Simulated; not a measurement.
Timings for CH6BNSSi: PBE, CCSD(T) and more

CH6BNSSi has 11 atoms, and is taken here as neutral and with spin multiplicity 1. A run at the CCSD(T)/def2-TZVPP level (261 basis functions) finished in 71 s, on 4 threads of an Intel Xeon at 2.6 GHz. Every run below took under five minutes.

Neighbour distances include: Si–S 2.10 Å, B–S 2.04 Å, Si–C 1.87 Å, C–N 1.30 Å. Single points, run with an electronic-structure code. Each run used 4 threads of an Intel Xeon at 2.6 GHz.

Method     Basis                       Energy (hartree)  Correlation energy (hartree)  HOMO–LUMO gap (eV)  Dipole (D)  Wall time  Notes
PBE-D4     def2-TZVPP (261 functions)  −808.60912        –                             2.96                5.05        2.4 s      also forces
r²SCAN-D4  def2-TZVPP (261 functions)  −808.95926        –                             3.36                5.18        3.8 s      also forces
PBE0-D4    def2-TZVPP (261 functions)  −808.68120        –                             4.99                –           2.5 s
ωB97M-V    def2-TZVPP (261 functions)  −808.97896        –                             9.12                5.44        9.5 s      also forces
ωB97X-V    def2-TZVPP (261 functions)  −808.93658        –                             9.37                –           6.5 s
B2PLYP     def2-TZVPP (261 functions)  −808.72137        –                             –                   –           4.8 s      13 frozen orbitals
MP2        def2-QZVPP (491 functions)  −807.88380        −0.83166                      –                   –           18 s       13 frozen orbitals
CCSD(T)    def2-TZVPP (261 functions)  −807.89154        −0.86480                      –                   –           71 s       13 frozen orbitals

At the same numerical settings on the same kind of machine, r²SCAN-D4/def2-TZVPP took about 1.6 times as long as PBE-D4/def2-TZVPP, and ωB97M-V/def2-TZVPP about 4.0 times. No ratio to PBE-D4/def2-TZVPP is drawn for the other higher levels, since the runs differ in settings.

The CCSD(T)/def2-TZVPP run was launched with:
    dft run in.yaml --threads 4 --pin off --events-out ev --progress --plain --max-ram 10444MiB

Times are wall-clock times, each measured once on a host shared with other jobs, which makes it rough. The program was a development build of December 2026, and later builds may differ in speed. Unless noted, its times include a search for a lower state from other starts. The results hold for the settings shown, and need not be converged.
